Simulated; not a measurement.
# What PBE and PBE0 cost for Li3H4

Li3H4 has 7 atoms, and is taken here with a charge of +1 and with spin multiplicity 3, which need not be its ground state. A run at the PBE0-D4/def2-TZVP level (66 basis functions) needed 0.50 s, on 4 threads of an Arm Neoverse V2. Every run below took under ten seconds.

Neighbour distances: Li–Li 2.81 to 3.04 Å, Li–H 1.71 to 1.72 Å, H–H 0.75 Å. No bond of normal length joins Li3H2 and H2, which come within 2.06 Å. Single points, run with an electronic-structure code. Settings: def2-TZVP (66 functions); unrestricted; no search from other starts. Each one ran with 4 threads of an Arm Neoverse V2.

| Method | Energy (hartree) | Wall time | Notes |
| --- | --- | --- | --- |
| PBE-D4 | −24.52245 | 0.50 s | started from an earlier run |
| r²SCAN-D4 | −24.58491 | 1.1 s | started from an earlier run |
| PBE0-D4 | −24.53290 | 0.50 s |  |

No ratio to PBE-D4 is drawn for r²SCAN-D4 or PBE0-D4, because of different settings or a start from an earlier run.

The PBE0-D4 run was launched with `dft run in.yaml --threads 4 --pin off --events-out ev --progress --plain --max-ram 3916MiB`.

Times are wall-clock times, each measured once on a host shared with other jobs, which makes it rough. The program was a development build of December 2026, and later builds may differ in speed. The results hold for the settings shown, and need not be converged.
